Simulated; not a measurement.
# In4P2Cl6: results and run times by method

In4P2Cl6 has 12 atoms, and is taken here with a charge of −1 and with spin multiplicity 2. A run at the PBE0-D4/def2-SVP level (248 basis functions) finished in 40 s, on 4 threads of an Arm Neoverse V2. Every run below took under a minute.

Neighbour distances: In–In 3.22 to 3.48 Å, In–Cl 2.33 to 2.90 Å, In–P 2.47 to 2.60 Å. Single points, computed with an electronic-structure code. Settings: def2-SVP (248 functions); unrestricted; no search from other starts; core potential. Each run used 4 threads of an Arm Neoverse V2.

| Method | Energy (hartree) | Wall time | Notes |
| --- | --- | --- | --- |
| PBE-D4 | −4202.53022 | 17 s | started from an earlier run |
| PBE0-D4 | −4202.80691 | 40 s |  |

No ratio is drawn from the two times, since the runs differ in settings.

The PBE0-D4 run was launched with `dft run in.yaml --threads 4 --pin off --events-out ev --progress --plain --max-ram 6963MiB`.

Times are wall-clock times, each measured once on a host shared with other jobs, which makes it rough. The program was a development build of December 2026, and later builds may differ in speed. Results belong to these settings; their convergence is not shown here.
